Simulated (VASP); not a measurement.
# How long does r²SCAN take for AuAs?

The system is a crystal of composition AuAs. A run at the r²SCAN level (2 atoms, 11×11×11 k mesh) took 79 s in VASP, with 1 MPI rank on an Intel Xeon. Every run below took under five minutes.

Cell: 2 atoms, space group F-43m, edges of 4.130 Å, angles of 60°, 24.90 Å³ per atom. Single points, computed with VASP 6.6.1. Settings: an 11×11×11 k mesh; no spin polarisation. Each run used 1 MPI rank on an Intel Xeon.
- LDA (plane waves to 500 eV with PAW (As, Au)): 26 s; no gap, pressure −5.7 GPa
- PBEsol (plane waves to 500 eV with PAW (As, Au)): 24 s; no gap, pressure −3.8 GPa
- r²SCAN (plane waves to 550 eV with PAW (As, Au); also fields on a grid): 79 s; no gap, pressure −2.8 GPa

No ratio to LDA is drawn for r²SCAN, since the runs differ in settings. The time of r²SCAN includes a first step with PBE, which took 18 s.

Each step of the r²SCAN run was launched with `mpirun -np 1 vasp_std > vasp.out`.

Times are wall-clock times, each measured once on a host shared with other jobs, which makes it rough. The results hold for the settings shown, and need not be converged.
